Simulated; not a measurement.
# The cost of calculations on CH8BN

CH8BN has 11 atoms, and is taken here as neutral and with spin multiplicity 1. A run at the CCSD(T)/def2-TZVPP level (205 basis functions) finished in 51 s, on 2 threads of an Arm Neoverse V1.

Neighbour distances include: B–N 1.65 Å, B–C 1.61 Å, N–H 1.01 to 1.02 Å, C–H 1.09 to 1.10 Å. The geometry need not be a minimum. Single points, computed with an electronic-structure code. Each run used 2 threads of an Arm Neoverse V1.

| Method | Basis | Energy (hartree) | Correlation energy (hartree) | HOMO–LUMO gap (eV) | Wall time | Notes |
| --- | --- | --- | --- | --- | --- | --- |
| LDA | def2-TZVPP (205 functions) | −121.41438 | – | – | 1.1 s |  |
| PBE-D4 | def2-TZVPP (205 functions) | −122.40732 | – | – | 1.9 s |  |
| B97M-V | def2-TZVPP (205 functions) | −122.58500 | – | – | 8.0 s |  |
| r²SCAN-D4 | def2-TZVPP (205 functions) | −122.50558 | – | – | 3.7 s |  |
| HF | STO-3G (23 functions) | −120.18327 | – | – | 0.10 s |  |
| B3LYP-D4 | def2-TZVPP (205 functions) | −122.60824 | – | – | 2.7 s |  |
| PBE0-D4 | def2-TZVPP (205 functions) | −122.43227 | – | 7.46 | 2.6 s |  |
| ωB97M-V | def2-TZVPP (205 functions) | −122.50365 | – | – | 8.0 s |  |
| PBE-QIDH | def2-TZVPP (205 functions) | −122.41433 | – | – | 4.2 s | 3 frozen orbitals |
| MP2 | def2-QZVPP (411 functions) | −122.29561 | −0.57629 | – | 19 s | 3 frozen orbitals |
| RPA@PBE | def2-TZVPP (205 functions) | −122.62119 | −0.93571 | – | 4.7 s | 3 frozen orbitals |
| CCSD(T) | def2-TZVPP (205 functions) | −122.31584 | −0.60273 | – | 51 s | 3 frozen orbitals |

With matching settings and hardware, PBE-QIDH/def2-TZVPP took about 2.2 times as long as PBE-D4/def2-TZVPP, RPA@PBE/def2-TZVPP about 2.4 times and CCSD(T)/def2-TZVPP about 26 times. No ratio to PBE-D4/def2-TZVPP is drawn for MP2/def2-QZVPP, since the runs differ in settings.

The CCSD(T)/def2-TZVPP run was launched with `dft run in.yaml --threads 2 --pin off --events-out ev --progress --plain --max-ram 4352MiB`.

Times are wall-clock times, each measured once on a host shared with other jobs, which makes it rough. The times of the program are those of a development build of December 2026. Unless noted, its times include a search for a lower state from other starts. Results belong to these settings; their convergence is not shown here.
